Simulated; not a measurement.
# Tl2H3 at 6 levels of theory: results, times and hardware

Tl2H3 has 5 atoms, and is taken here with a charge of −1 and with spin multiplicity 1. A run at the CCSD(T)/def2-TZVPPD level (163 basis functions) needed 38 s, on 4 threads of an Arm Neoverse V1, building on an earlier run. Every run below took under a minute.

Neighbour distances: Tl–Tl 2.94 Å, Tl–H 1.83 Å. Single points, run with an electronic-structure code. Settings: no search from other starts; core potential; started from an earlier run. Each one ran with 4 threads of an Arm Neoverse V1.

| Method | Basis | Energy (hartree) | Correlation energy (hartree) | HOMO–LUMO gap (eV) | Wall time | Notes |
| --- | --- | --- | --- | --- | --- | --- |
| PBE-D4 | def2-TZVPD (139 functions) | −346.88672 | – | 0.85 | 1.4 s | also forces |
| B97M-V | def2-TZVPD (139 functions) | −346.81360 | – | 0.77 | 5.5 s |  |
| r²SCAN-D4 | def2-TZVPD (139 functions) | −346.97509 | – | 1.19 | 2.5 s |  |
| PBE0-D4 | def2-TZVPD (139 functions) | −346.81374 | – | 2.14 | 2.1 s |  |
| r²SCANh-D4 | def2-TZVPD (139 functions) | −346.92697 | – | 1.66 | 2.8 s |  |
| CCSD(T) | def2-TZVPPD (163 functions) | −345.49929 | −0.78072 | – | 38 s | 8 frozen orbitals |

No ratio to PBE-D4/def2-TZVPD is drawn for the higher levels, since the runs differ in settings. The highest filled level lies above zero in at least one run, where the extra charge is then held only by the finite basis.

The CCSD(T)/def2-TZVPPD run was launched with `dft run in.yaml --threads 4 --pin off --events-out ev --progress --plain --max-ram 3916MiB`.

Times are wall-clock times, each measured once on a host shared with other jobs, which makes it rough. The program was a development build of December 2026, and later builds may differ in speed. The results hold for the settings shown, and need not be converged.
